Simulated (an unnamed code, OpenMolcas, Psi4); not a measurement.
# CH6GeO: results and run times by method

CH6GeO (SMILES C[O][GeH3]) has 9 atoms, and is taken here as neutral and with spin multiplicity 3, which need not be its ground state. A run at the CCSD(T)/cc-pVDZ level (85 basis functions) finished in 80 s in the unnamed code, on 1 thread of an Arm Neoverse V2. Every run below took under five minutes.

Neighbour distances: Ge–O 1.78 Å, C–O 1.41 Å, Ge–H 1.53 to 1.54 Å, C–H 1.09 to 1.10 Å. Single points, computed with the unnamed code. Settings: cc-pVDZ (85 functions); unrestricted. Each run used 1 thread of an Arm Neoverse V2.

| Method | Energy (hartree) | Correlation energy (hartree) | Wall time | Notes |
| --- | --- | --- | --- | --- |
| PBE | −2193.21978 | – | 14 s |  |
| revPBE | −2193.48131 | – | 14 s |  |
| r²SCAN | −2193.60097 | – | 30 s |  |
| HF | −2191.32459 | – | 8.4 s |  |
| HSE06 | −2193.27246 | – | 16 s |  |
| PBE0 | −2193.27773 | – | 17 s |  |
| ωB97M-V | −2193.48192 | – | 2.6 min |  |
| B2PLYP | −2193.12911 | – | 18 s | 11 frozen orbitals |
| MP2 | −2191.74989 | −0.42530 | 7.5 s | 11 frozen orbitals |
| RPA@PBE | −2192.04714 | −0.79831 | 24 s | 11 frozen orbitals |
| CCSD(T) | −2191.81883 | −0.49424 | 80 s | 11 frozen orbitals |

No ratio to PBE is drawn for the higher levels, because of different settings or searches for a lower state. MP2 gives 86 % of the correlation energy of CCSD(T).

The geometry is the same as above. Single points, computed with OpenMolcas 26.06. Settings: cc-pVDZ (85 functions). Each one ran with 1 thread of an AMD EPYC 9R45 (Zen 5).

| Method | Energy (hartree) | Dipole (D) | Notes |
| --- | --- | --- | --- |
| PBE | −2193.21978 | 3.17 | unrestricted |
| r²SCAN | −2193.60087 | 3.66 | unrestricted |
| HF | −2191.32459 | 5.05 | unrestricted |
| PBE0 | −2193.27773 | 3.76 | unrestricted |
| CCSD(T) | −2191.81890 | – | 11 frozen orbitals; restricted open-shell |

The geometry is the same as above. Single points, run with Psi4 1.11. Settings: cc-pVDZ (85 functions); unrestricted. Hardware for each run: 1 thread of an Intel Xeon Platinum 8259CL (Cascade Lake).

| Method | Energy (hartree) | Dipole (D) | Notes |
| --- | --- | --- | --- |
| M06-L | −2193.59668 | 3.54 | also forces |
| BHLYP | −2193.57798 | 4.19 |  |

The CCSD(T) (unnamed code) run was launched with `dft run run.yaml --threads 1 --pin off --max-ram 3480MiB --events-out events.jsonl --progress --plain --runs-dir runs`.

Times are wall-clock times, each measured once on a shared host, where other jobs can slow it. The unnamed code was a development build of December 2026, and later builds may differ in speed. Unless noted, its times include a search for a lower state from other starts. The results hold for the settings shown, and need not be converged.
